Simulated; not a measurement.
CH2MgO at 3 levels of theory: results, times and hardware

CH2MgO has 5 atoms, and is taken here as neutral and with spin multiplicity 1. A geometry optimisation at the PBE0-D4/def2-TZVP level (106 basis functions) finished in 18 s, on 2 threads of an Arm Neoverse V1.

Neighbour distances: Mg–O 1.86 Å, C–O 1.27 Å, C–H 1.09 Å. Single points, computed with an electronic-structure code. Each one ran with 1 thread of an Intel Xeon at 2.5 GHz (Skylake/Cascade Lake).

Method     Basis                    Energy (hartree)  Wall time  Notes
r²SCAN-D4  def2-SVP (56 functions)  −314.30711        2.5 s      no search from other starts
HF         STO-3G (21 functions)    −309.34597        0.26 s

No cost ratio is given, since the runs differ in settings.

Neighbour distances at the start: Mg–O 2.29 Å, C–O 1.24 Å, C–H 1.12 Å. Geometry optimisation, run with an electronic-structure code. Settings: def2-TZVP (106 functions). PBE0-D4 took 18 s on 2 threads of an Arm Neoverse V1. Result: energy −314.38287 hartree, dipole 3.30 D.

The PBE0-D4/def2-TZVP run was launched with:
    dft run in.yaml --threads 2 --pin off --events-out ev --progress --plain --max-ram 4352MiB

Times are wall-clock times, each measured once on a host shared with other jobs, which makes it rough. The times of the program are those of a development build of December 2026. Unless noted, its times include a search for a lower state from other starts. The results hold for the settings shown, and need not be converged.
